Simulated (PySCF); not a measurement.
The cost of calculations on C4H5ClO2

C4H5ClO2 (SMILES CC(=O)OC=CCl) has 12 atoms, and is taken here as neutral and with spin multiplicity 1. A run at the B3LYP/def2-TZVP level (253 basis functions) needed 31 s in PySCF, on 1 thread of an Intel Xeon Platinum 8259CL (Cascade Lake). Every run below took under a minute.

Neighbour distances: C–Cl 1.72 Å, C–O 1.20 to 1.36 Å, C–C 1.33 to 1.49 Å, C–H 1.09 to 1.10 Å. Single points, run with PySCF 2.14.0 (with in-house routines). Settings: density fitting. Each run used 1 thread of an Intel Xeon Platinum 8259CL (Cascade Lake).

Method  Basis                      Energy (hartree)  HOMO–LUMO gap (eV)  Dipole (D)  Wall time  Notes
r²SCAN  6-311G** (164 functions)   −765.96608        4.74                0.82        33 s
B3LYP   def2-TZVP (253 functions)  −766.23100        6.02                0.96        31 s       continuum solvent, chloroform

No cost ratio is given, since the runs differ in settings.

Times are wall-clock times, each measured once on a shared host, where other jobs can slow it. The results hold for the settings shown, and need not be converged.
